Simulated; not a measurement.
# CH3AlF2Se at 11 levels of theory: results, times and hardware

CH3AlF2Se (SMILES C[Se][Al]([F])[F]) has 8 atoms, and is taken here as neutral and with spin multiplicity 1. A run at the CCSD(T)/def2-TZVPP level (225 basis functions) needed 2.5 min, on 4 threads of an Arm Neoverse V1. Every run below took under five minutes.

Neighbour distances: Al–Se 2.28 Å, C–Se 1.97 Å, Al–F 1.64 Å, C–H 1.09 Å. Single points, computed with an electronic-structure code. Hardware for each run: 4 threads of an Arm Neoverse V1.

| Method | Basis | Energy (hartree) | Correlation energy (hartree) | HOMO–LUMO gap (eV) | Dipole (D) | Wall time | Notes |
| --- | --- | --- | --- | --- | --- | --- | --- |
| LDA | def2-TZVPP (225 functions) | −2877.77887 | – | 4.17 | – | 1.1 s |  |
| BLYP-D4 | def2-TZVPP (225 functions) | −2883.91544 | – | 4.19 | – | 1.9 s |  |
| B97M-V | def2-TZVPP (225 functions) | −2883.32746 | – | 4.84 | – | 10 s |  |
| r²SCAN-D4 | def2-TZVPP (225 functions) | −2883.75718 | – | 4.99 | 2.28 | 4.7 s | also forces |
| HSE06-D4 | def2-TZVPP (225 functions) | −2883.24971 | – | 5.52 | – | 3.3 s |  |
| PBE0-D4 | def2-TZVPP (225 functions) | −2883.26337 | – | 6.29 | – | 3.0 s |  |
| ωB97X-V | def2-TZVPP (225 functions) | −2883.55526 | – | 10.51 | – | 7.5 s |  |
| B2PLYP | def2-TZVPP (225 functions) | −2883.26623 | – | – | – | 4.9 s | 17 frozen orbitals |
| MP2 | def2-QZVPP (420 functions) | −2882.03242 | −1.39045 | – | – | 18 s | 17 frozen orbitals |
| RPA@PBE | def2-TZVPP (225 functions) | −2882.07101 | −1.56209 | – | – | 4.4 s | 17 frozen orbitals |
| CCSD(T) | def2-TZVPP (225 functions) | −2881.64715 | −1.07183 | – | – | 2.5 min | 17 frozen orbitals |

With matching settings and hardware, B2PLYP/def2-TZVPP took about 4.2 times as long as LDA/def2-TZVPP, RPA@PBE/def2-TZVPP about 3.8 times and CCSD(T)/def2-TZVPP about 130 times. No ratio to LDA/def2-TZVPP is drawn for r²SCAN-D4/def2-TZVPP or MP2/def2-QZVPP, since the runs differ in settings.

The CCSD(T)/def2-TZVPP run was launched with `dft run in.yaml --threads 4 --pin off --events-out ev --progress --plain --max-ram 10444MiB`.

Each time is the wall time of a single run on a shared host, where other jobs can slow it. The times of the program are those of a development build of December 2026. Unless noted, its times include a search for a lower state from other starts. Results belong to these settings; their convergence is not shown here.
